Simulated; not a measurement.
# Timings for Al4BiP3: PBE and r²SCAN

The system is a crystal of composition Al4BiP3. A run at the r²SCAN level (8 atoms, 8×8×8 k mesh) took 45 s, on 2 threads of an Arm Neoverse V2.

Cell: 8 atoms, space group R3m, edges of 13.436 Å, angles of 17.1°, 22.93 Å³ per atom. Single points with forces, stress and bands on a path, computed with an electronic-structure code. Settings: an 8×8×8 k mesh; no spin polarisation. Hardware for each run: 2 threads of an Arm Neoverse V2.

| Method | Basis | Gap (eV) | Pressure (GPa) | Largest force (eV/Å) | Wall time |
| --- | --- | --- | --- | --- | --- |
| PBE | PAW, 420 eV | none | 1.4 | 0.059 | 20 s |
| r²SCAN | PAW, 500 eV | none | 0.1 | 0.133 | 45 s |

No ratio is drawn from the two times, since the runs differ in settings.

The r²SCAN run was launched with `dft run input.yaml --threads 2 --pin off --max-ram 3686MiB --backend cpu --events-out ev --progress --plain --runs-dir out`.

Each time is the wall time of a single run on a host shared with other jobs, which makes it rough. The times of the program are those of a development build of December 2026. The results hold for the settings shown, and need not be converged.
